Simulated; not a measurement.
# The cost of calculations on BSi2H5OF

BSi2H5OF (SMILES B[SiH2].[O][SiH]F) has 10 atoms, and is taken here as neutral and with spin multiplicity 2. A run at the r²SCAN-D4/def2-SVP level (103 basis functions) needed 4.2 s, on 2 threads of an Arm Neoverse V2. Every run below took under ten seconds.

Neighbour distances include: Si–F 1.61 Å, Si–O 1.50 Å, B–Si 1.89 Å, Si–H 1.44 to 1.48 Å. No bond of normal length joins BSiH4 and SiHOF, which come within 2.90 Å. Single points, run with an electronic-structure code. Settings: unrestricted. Each one ran with 2 threads of an Arm Neoverse V2.
- r²SCAN-D4 (def2-SVP, 103 functions; no search from other starts): 4.2 s; energy −781.38044 hartree
- HF (STO-3G, 38 functions): 0.50 s; energy −770.23008 hartree

No ratio is drawn from the two times, since the runs differ in settings. ⟨S²⟩ of the unrestricted determinant reaches 1.07, against 0.75 for a pure spin state.

The r²SCAN-D4/def2-SVP run was launched with `dft run input.yaml --threads 2 --pin off --max-ram 4350MiB --events-out events.jsonl --progress --plain --runs-dir runs`.

Times are wall-clock times, each measured once on a shared host, where other jobs can slow it. The program was a development build of December 2026, and later builds may differ in speed. Unless noted, its times include a search for a lower state from other starts. Results belong to these settings; their convergence is not shown here.
